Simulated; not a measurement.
# Timings for MgAlH2F: PBE, CCSD(T) and more

MgAlH2F (SMILES [F][AlH][MgH]) has 5 atoms, and is taken here as neutral and with spin multiplicity 1. A run at the CCSD(T)/def2-TZVPP level (133 basis functions) finished in 15 s, on 2 threads of an Arm Neoverse V2. Every run below took under a minute.

Neighbour distances: Mg–Al 2.74 Å, Al–F 1.67 Å, Al–H 1.60 Å, Mg–H 1.71 Å. Single points, run with an electronic-structure code. Settings: def2-TZVPP (133 functions). Each one ran with 2 threads of an Arm Neoverse V2.

| Method | Energy (hartree) | Correlation energy (hartree) | HOMO–LUMO gap (eV) | Wall time | Notes |
| --- | --- | --- | --- | --- | --- |
| PBE-D4 | −543.28793 | – | – | 1.6 s |  |
| r²SCAN-D4 | −543.54813 | – | – | 3.0 s |  |
| B3LYP-D4 | −543.70165 | – | – | 1.6 s |  |
| PBE0-D4 | −543.32994 | – | 4.37 | 1.5 s |  |
| ωB97M-V | −543.58699 | – | – | 6.5 s |  |
| CCSD(T) | −542.80151 | −0.56883 | – | 15 s | 7 frozen orbitals |

With matching settings and hardware, r²SCAN-D4 took about 1.9 times as long as PBE-D4, ωB97M-V about 4.2 times and CCSD(T) about 9.3 times.

The CCSD(T) run was launched with `dft run in.yaml --threads 2 --pin off --events-out ev --progress --plain --max-ram 4352MiB`.

Each time is the wall time of a single run on a shared host, where other jobs can slow it. The times of the program are those of a development build of December 2026. Unless noted, its times include a search for a lower state from other starts. The results hold for the settings shown, and need not be converged.
